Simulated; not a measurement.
# How long does CCSD(T) take for C3H5BO3S?

C3H5BO3S (SMILES O=C1OCC2([BH2-][SH+]2)O1) has 13 atoms, and is taken here as neutral and with spin multiplicity 1. A run at the CCSD(T)/def2-SVP level (141 basis functions) finished in 1.9 min, on 2 threads of an AMD EPYC (Zen 3). Every run below took under five minutes.

Neighbour distances include: C–S 2.00 Å, B–S 2.11 Å, C–O 1.18 to 1.43 Å, C–C 1.51 Å. Single points, computed with an electronic-structure code. Each one ran with 2 threads of an AMD EPYC (Zen 3).

| Method | Basis | Energy (hartree) | Correlation energy (hartree) | Wall time | Notes |
| --- | --- | --- | --- | --- | --- |
| MP2 | def2-TZVPP (329 functions) | −764.91800 | −1.45279 | 37 s | 12 frozen orbitals |
| CCSD(T) | def2-SVP (141 functions) | −764.14141 | −1.24626 | 1.9 min | 12 frozen orbitals |

No cost ratio is given, since the runs differ in settings.

Another geometry was used too. Neighbour distances include: C–S 1.92 Å, B–S 2.00 Å, C–O 1.18 to 1.41 Å, C–C 1.52 Å. Single point, run with an electronic-structure code. Settings: def2-SVP (141 functions); no search from other starts. r²SCAN-D4 took 6.6 s on 2 threads of an AMD EPYC (Zen 3). Result: energy −765.41592 hartree, HOMO–LUMO gap 5.62 eV.

The CCSD(T)/def2-SVP run was launched with `dft run input.yaml --threads 2 --pin off --max-ram 5220MiB --events-out events.jsonl --progress --plain --runs-dir runs`.

Each time is the wall time of a single run on a host shared with other jobs, which makes it rough. The times of the program are those of a development build of December 2026. Unless noted, its times include a search for a lower state from other starts. The results hold for the settings shown, and need not be converged.
